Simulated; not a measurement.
# Timings for Ti2GaAl: PBEsol and r²SCAN

The system is a crystal of composition Ti2GaAl. A relaxation of cell and atoms at the r²SCAN level (8 atoms, 10×10×10 k mesh) finished in 4.9 min, on 1 thread of an Arm Neoverse V2. Every run below took under ten minutes.

Starting cell: 8 atoms, space group Cmmm, edges of 5.603, 5.603 and 5.639 Å, angles of 119.8°, 119.8° and 90°, 15.75 Å³ per atom. Relaxation of cell and atoms, run with an electronic-structure code. Settings: plane waves to 500 eV with PAW; a 10×10×10 k mesh; no spin polarisation. r²SCAN took 4.9 min on 1 thread of an Arm Neoverse V2. Result: relaxed volume 15.72 Å³/atom, no gap.

Starting cell: 8 atoms, space group Cmmm, edges of 5.571, 5.571 and 5.600 Å, angles of 119.8°, 119.8° and 90°, 15.44 Å³ per atom. Relaxation of cell and atoms, computed with an electronic-structure code. Further output: fields on a grid. Settings: plane waves to 420 eV with PAW; a 10×10×10 k mesh; no spin polarisation. PBEsol took 6.1 min on 1 thread of an Arm Neoverse N1. Result: relaxed volume 15.42 Å³/atom, no gap.

The r²SCAN run was launched with `dft run input.yaml --threads 1 --pin off --max-ram 2560MiB --backend cpu --events-out ev --progress --plain --runs-dir out`.

Each time is the wall time of a single run on a shared host, where other jobs can slow it. The program was a development build of December 2026, and later builds may differ in speed. The results hold for the settings shown, and need not be converged.
